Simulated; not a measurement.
Timings for C6H20N4Zr: PBE, CCSD(T) and more

C6H20N4Zr has 31 atoms, and is taken here as neutral and with spin multiplicity 1. A run at the CCSD(T)/def2-TZVP level (460 basis functions) finished in 81 s, on one NVIDIA H100 GPU and 4 threads of an AMD EPYC 7R13 (Zen 3). Every run below took under five minutes.

Neighbour distances include: Zr–N 2.04 to 2.06 Å, Zr–C 2.93 to 3.11 Å, C–N 1.43 to 1.44 Å, N–H 1.02 Å. Single points, computed with an electronic-structure code. Settings: core potential. Each run used one NVIDIA H100 GPU and 4 threads of an AMD EPYC 7R13 (Zen 3).

Method     Basis                      Energy (hartree)  Dipole (D)  Wall time  Notes
LDA        def2-TZVPP                 −502.86635        0.42        3.9 s      also forces
PBE-D4     def2-TZVPP                 −506.47445        0.42        3.6 s      also forces
B97M-V     def2-TZVPP                 −507.01904        0.48        5.9 s      also forces
r²SCAN-D4  def2-TZVPP                 −506.79703        0.43        4.9 s      also forces
B3LYP-D4   def2-TZVPP                 −507.11999        0.45        3.8 s      also forces
PBE0-D4    def2-TZVPP                 −506.49472        0.45        3.7 s      also forces
ωB97M-V    def2-TZVPP                 −506.71842        0.50        7.8 s      also forces
B2PLYP     def2-TZVPP                 −506.54598        –           5.1 s
MP2        def2-TZVPP                 −505.74337        –           3.1 s
CCSD(T)    def2-TZVP (460 functions)  −505.82317        –           81 s

No ratio to PBE-D4/def2-TZVPP is drawn for the higher levels, because of different settings or a GPU on a shared host.

Times are wall-clock times, each measured once on a host shared with other jobs, which makes it rough. Other jobs may have used the GPU too. The times of the program are those of a development build of December 2026. Unless noted, its times include a search for a lower state from other starts. Results belong to these settings; their convergence is not shown here.
